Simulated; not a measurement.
# What PBE and CCSD(T) cost for Ga2H

Ga2H has 3 atoms, and is taken here as neutral and with spin multiplicity 2. A run at the CCSD(T)/def2-TZVPPD level (125 basis functions) finished in 28 s, on 4 threads of an Arm Neoverse V2, building on an earlier run.

Neighbour distances: Ga–Ga 2.46 Å, Ga–H 1.64 Å. Single points, run with an electronic-structure code. Settings: unrestricted. Each one ran with 4 threads of an Arm Neoverse V2.

| Method | Basis | Energy (hartree) | Correlation energy (hartree) | Wall time | Notes |
| --- | --- | --- | --- | --- | --- |
| PBE-D4 | def2-TZVPD (117 functions) | −3849.67921 | – | 2.1 s | no search from other starts; started from an earlier run |
| r²SCAN-D4 | def2-TZVPD (117 functions) | −3850.23107 | – | 6.0 s | no search from other starts; started from an earlier run |
| PBE0-D4 | def2-TZVPD (117 functions) | −3849.75049 | – | 13 s |  |
| CCSD(T) | def2-TZVPPD (125 functions) | −3847.46998 | −0.43323 | 28 s | 18 frozen orbitals; no search from other starts; started from an earlier run |

No ratio to PBE-D4/def2-TZVPD is drawn for r²SCAN-D4/def2-TZVPD, PBE0-D4/def2-TZVPD or CCSD(T)/def2-TZVPPD, because of different settings or a start from an earlier run. ⟨S²⟩ of the unrestricted determinant reaches 1.04, against 0.75 for a pure spin state.

The CCSD(T)/def2-TZVPPD run was launched with `dft run in.yaml --threads 4 --pin off --events-out ev --progress --plain --max-ram 3916MiB`.

Each time is the wall time of a single run on a host shared with other jobs, which makes it rough. The program was a development build of December 2026, and later builds may differ in speed. Unless noted, its times include a search for a lower state from other starts. Results belong to these settings; their convergence is not shown here.
